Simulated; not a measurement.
# CH5CuN: results and run times by method

CH5CuN has 8 atoms, and is taken here with a charge of −1 and with spin multiplicity 1. A run at the r²SCAN-D4/def2-SVPD level (114 basis functions) finished in 2.6 s, on 2 threads of an Arm Neoverse V1.

Neighbour distances include: Cu–N 1.84 Å, Cu–C 1.87 Å, C–N 1.34 Å, Cu–H 1.48 to 1.50 Å. Single points, computed with an electronic-structure code. Each one ran with 2 threads of an Arm Neoverse V1.
- r²SCAN-D4 (def2-SVPD, 114 functions; no search from other starts): 2.6 s; energy −1735.99966 hartree
- HF (STO-3G, 33 functions): 0.37 s; energy −1714.12945 hartree

No cost ratio is given, since the runs differ in settings.

The r²SCAN-D4/def2-SVPD run was launched with `dft run input.yaml --threads 2 --pin off --max-ram 4350MiB --events-out events.jsonl --progress --plain --runs-dir runs`.

Each time is the wall time of a single run on a host shared with other jobs, which makes it rough. The program was a development build of December 2026, and later builds may differ in speed. Unless noted, its times include a search for a lower state from other starts. The results hold for the settings shown, and need not be converged.
